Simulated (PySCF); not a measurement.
# How long does B3LYP take for AgF4?

AgF4 has 5 atoms, and is taken here with a charge of −2 and with spin multiplicity 2. A run at the B3LYP-D3(BJ)/ma-def2-SVP level (107 basis functions) needed 86 s in PySCF, on 1 thread of an Arm Neoverse N1. Every run below took under five minutes.

Neighbour distances: Ag–F 1.92 Å. Single points, run with PySCF 2.14.0 (with in-house routines). Settings: ma-def2-SVP (107 functions); unrestricted; density fitting; core potential. Each run used 1 thread of an Arm Neoverse N1.
- B3LYP-D3(BJ): 86 s; energy −546.06620 hartree
- HSE06: 1.8 min; energy −545.64946 hartree

The highest filled level lies above zero in at least one run, where the extra charge is then held only by the finite basis.

Times are wall-clock times, each measured once on a shared host, where other jobs can slow it. The results hold for the settings shown, and need not be converged.
